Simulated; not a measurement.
How long does PBE0 take for RuAl3?

RuAl3 has 4 atoms, and is taken here with a charge of +1 and with spin multiplicity 3, which need not be its ground state. A run at the PBE0-D4/def2-TZVP level (151 basis functions) took 13 s, on 4 threads of an Arm Neoverse V1.

Neighbour distances: Ru–Al 2.28 Å. Single points, computed with an electronic-structure code. Settings: def2-TZVP (151 functions); unrestricted; no search from other starts; core potential. Hardware for each run: 4 threads of an Arm Neoverse V1.

Method     Energy (hartree)  Wall time  Notes
PBE-D4     −821.63486        7.0 s      started from an earlier run
r²SCAN-D4  −821.94317        19 s       started from an earlier run
PBE0-D4    −821.62997        13 s

No ratio to PBE-D4 is drawn for r²SCAN-D4 or PBE0-D4, because of different settings or a start from an earlier run.

The PBE0-D4 run was launched with:
    dft run in.yaml --threads 4 --pin off --events-out ev --progress --plain --max-ram 3916MiB

Times are wall-clock times, each measured once on a host shared with other jobs, which makes it rough. The program was a development build of December 2026, and later builds may differ in speed. Results belong to these settings; their convergence is not shown here.
